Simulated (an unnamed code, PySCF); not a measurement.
# The cost of calculations on C7H11

C7H11 (SMILES CC=CC=C[CH+]C) has 18 atoms, and is taken here with a charge of +1 and with spin multiplicity 1. A run at the CCSD(T)/def2-SVP level (153 basis functions) needed 28 s in the unnamed code, on 4 threads of an Arm Neoverse V2.

Neighbour distances: C–C 1.38 to 1.47 Å, C–H 1.09 to 1.11 Å. Single points, computed with the unnamed code. Each run used 4 threads of an Arm Neoverse V2.
- MP2 (def2-TZVPP, 371 functions; 7 frozen orbitals): 7.8 s; energy −272.42780 hartree, correlation energy −1.11833 hartree
- CCSD(T) (def2-SVP, 153 functions; 7 frozen orbitals): 28 s; energy −272.04983 hartree, correlation energy −1.03707 hartree

No cost ratio is given, since the runs differ in settings.

Another geometry was used too. Neighbour distances: C–C 1.37 to 1.46 Å, C–H 1.08 to 1.09 Å. NMR calculation, run with PySCF 2.14.0 (with in-house routines). Settings: pcSseg-1 (174 functions); density fitting; PBE0. Result: mean C shielding 49.0 ppm, mean H shielding 26.07 ppm, HOMO–LUMO gap 4.06 eV.

Neighbour distances: C–C 1.37 to 1.46 Å, C–H 1.08 to 1.09 Å. Single point, computed with the unnamed code. Settings: def2-SVP (153 functions); no search from other starts. r²SCAN-D4 took 1.5 s on 4 threads of an Arm Neoverse V2. Result: energy −272.69541 hartree.

The CCSD(T)/def2-SVP run was launched with `dft run input.yaml --threads 4 --pin off --max-ram 7830MiB --events-out events.jsonl --progress --plain --runs-dir runs`.

Each time is the wall time of a single run on a shared host, where other jobs can slow it. The times of the unnamed code are those of a development build of December 2026. Unless noted, its times include a search for a lower state from other starts. The results hold for the settings shown, and need not be converged.
